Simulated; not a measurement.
# The cost of calculations on C3HF5O

C3HF5O (SMILES O=CC(F)(F)C(F)(F)F) has 10 atoms, and is taken here as neutral and with spin multiplicity 3, which need not be its ground state. A run at the PBE0/def2-SVPD level (206 basis functions) took 9.9 s, on 4 threads of an Arm Neoverse V1. Every run below took under a minute.

Neighbour distances: C–F 1.33 to 1.35 Å, C–O 1.20 Å, C–C 1.54 Å, C–H 1.12 Å. Single point, run with an electronic-structure code. Settings: def2-SVPD (206 functions); unrestricted. PBE0 took 9.9 s on 4 threads of an Arm Neoverse V1. Result: energy −688.05901 hartree.

Another geometry was used too. Neighbour distances: C–F 1.33 to 1.35 Å, C–O 1.18 Å, C–C 1.55 Å, C–H 1.10 Å. Single point, computed with an electronic-structure code. Settings: def2-SVP (131 functions); unrestricted; no search from other starts. r²SCAN-D4 took 5.1 s on 4 threads of an Arm Neoverse V1. Result: energy −688.38690 hartree.

The PBE0/def2-SVPD run was launched with `dft run input.yaml --threads 4 --pin off --max-ram 7830MiB --events-out events.jsonl --progress --plain --runs-dir runs`.

Each time is the wall time of a single run on a shared host, where other jobs can slow it. The program was a development build of December 2026, and later builds may differ in speed. Unless noted, its times include a search for a lower state from other starts. Results belong to these settings; their convergence is not shown here.
